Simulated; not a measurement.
# Nb2O5 at 7 levels of theory: results, times and hardware

Nb2O5 has 7 atoms, and is taken here with a charge of −1 and with spin multiplicity 4, which need not be its ground state. A run at the MP2/def2-TZVPD level (280 basis functions) finished in 7.0 s, on 4 threads of an AMD EPYC 9R45 (Zen 5), building on an earlier run. Every run below took under a minute.

Neighbour distances: Nb–Nb 3.45 Å, Nb–O 1.72 to 1.96 Å, O–O 1.44 Å. Single points, run with an electronic-structure code. Settings: unrestricted; no search from other starts. Hardware for each run: 4 threads of an AMD EPYC 9R45 (Zen 5).

| Method | Basis | Energy (hartree) | Correlation energy (hartree) | Wall time | Notes |
| --- | --- | --- | --- | --- | --- |
| PBE-D4 | def2-TZVPD (280 functions) | −490.17390 | – | 3.4 s | core potential; started from an earlier run |
| r²SCAN-D4 | def2-TZVPD (280 functions) | −490.37075 | – | 7.0 s | core potential; started from an earlier run |
| HF | STO-3G (79 functions) | −7801.38611 | – | 1.4 s |  |
| CAM-B3LYP-D4 | def2-TZVPD (280 functions) | −490.25466 | – | 24 s | core potential; started from an earlier run |
| PBE0-D4 | def2-TZVPD (280 functions) | −490.04086 | – | 12 s | core potential; started from an earlier run |
| B2PLYP | def2-TZVPD (280 functions) | −490.04117 | – | 14 s | 5 frozen orbitals; core potential; started from an earlier run |
| MP2 | def2-TZVPD (280 functions) | −489.34978 | −1.97095 | 7.0 s | 5 frozen orbitals; core potential; started from an earlier run |

No ratio to PBE-D4/def2-TZVPD is drawn for the higher levels, because of a start from an earlier run. The highest filled level lies above zero in at least one run, where the extra charge is then held only by the finite basis. ⟨S²⟩ of the unrestricted determinant reaches 4.10, against 3.75 for a pure spin state.

The MP2/def2-TZVPD run was launched with `dft run in.yaml --threads 4 --pin off --events-out ev --progress --plain --max-ram 4787MiB`.

Times are wall-clock times, each measured once on a host shared with other jobs, which makes it rough. The program was a development build of December 2026, and later builds may differ in speed. The results hold for the settings shown, and need not be converged.
